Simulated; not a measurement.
# FeSi23C24 at 2 levels of theory: results, times and hardware

The system is a supercell of composition FeSi23C24 with a charge of −1 per cell. A run at the r²SCAN level (48 atoms, 4×3×2 k mesh) needed 5.7 min, on 4 threads of an Arm Neoverse V2. Every run below took under ten minutes.

Cell: 48 atoms, edges of 6.152, 9.228 and 10.096 Å, angles of 90°, 90° and 120°, 10.34 Å³ per atom. Single points with forces, stress, populations and field gradients, run with an electronic-structure code. Settings: a 4×3×2 k mesh; spin-polarised. Each run used 4 threads of an Arm Neoverse V2.

| Method | Basis | Gap (eV) | Largest force (eV/Å) | Net moment (μB) | Wall time | Notes |
| --- | --- | --- | --- | --- | --- | --- |
| PBE+U | PAW, 420 eV | 0.76 | 0.447 | 5.00 | 2.8 min | U = 4 eV on Fe |
| r²SCAN | PAW, 500 eV | 0.69 | 0.479 | 5.00 | 5.7 min |  |

No cost ratio is given, since the runs differ in settings.

The r²SCAN run was launched with `dft run input.yaml --threads 4 --pin off --max-ram 8192MiB --backend cpu --events-out ev --progress --plain --runs-dir out`.

Each time is the wall time of a single run on a host shared with other jobs, which makes it rough. The program was a development build of December 2026, and later builds may differ in speed. With spin, its times can include a search for a lower state. Gaps lie between the cell's highest filled and lowest empty level on the k mesh. Results belong to these settings; their convergence is not shown here.
